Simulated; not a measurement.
# What PBE and RPA@PBE cost for C7H21N3Sn

C7H21N3Sn has 32 atoms, and is taken here as neutral and with spin multiplicity 1. A run at the RPA@PBE/def2-SVP level (271 basis functions) took 16 s, on 4 threads of an Intel Xeon 6975P-C (Granite Rapids), building on an earlier run.

Neighbour distances: Sn–N 2.06 Å, Sn–C 2.15 Å, C–N 1.44 to 1.45 Å, C–H 1.11 to 1.12 Å. Single points, computed with an electronic-structure code. Settings: no search from other starts. Each one ran with 4 threads of an Intel Xeon 6975P-C (Granite Rapids).

| Method | Basis | Energy (hartree) | Correlation energy (hartree) | HOMO–LUMO gap (eV) | Wall time | Notes |
| --- | --- | --- | --- | --- | --- | --- |
| PBE-D4 | def2-SVP (271 functions) | −656.99963 | – | 3.68 | 4.5 s | core potential; started from an earlier run |
| r²SCAN-D4 | def2-TZVP (486 functions) | −657.89223 | – | 4.03 | 15 s | core potential; started from an earlier run |
| HF | STO-3G (98 functions) | −6398.65109 | – | 16.00 | 1.4 s |  |
| PBE0-D4 | def2-SVP (271 functions) | −657.07478 | – | 6.02 | 8.5 s | core potential; started from an earlier run |
| PBE0-DH | def2-mTZVP (289 functions) | −657.35893 | – | – | 65 s | 14 frozen orbitals; core potential; also forces |
| MP2 | def2-SVP (271 functions) | −655.26722 | −1.65064 | – | 11 s | 14 frozen orbitals; core potential; started from an earlier run |
| RPA@PBE | def2-SVP (271 functions) | −656.24093 | −2.72974 | – | 16 s | 14 frozen orbitals; core potential; started from an earlier run |

No ratio to PBE-D4/def2-SVP is drawn for the higher levels, because of different settings or a start from an earlier run.

The RPA@PBE/def2-SVP run was launched with `dft run in.yaml --threads 4 --pin off --events-out ev --progress --plain --max-ram 6963MiB`.

Times are wall-clock times, each measured once on a host shared with other jobs, which makes it rough. The times of the program are those of a development build of December 2026. The results hold for the settings shown, and need not be converged.
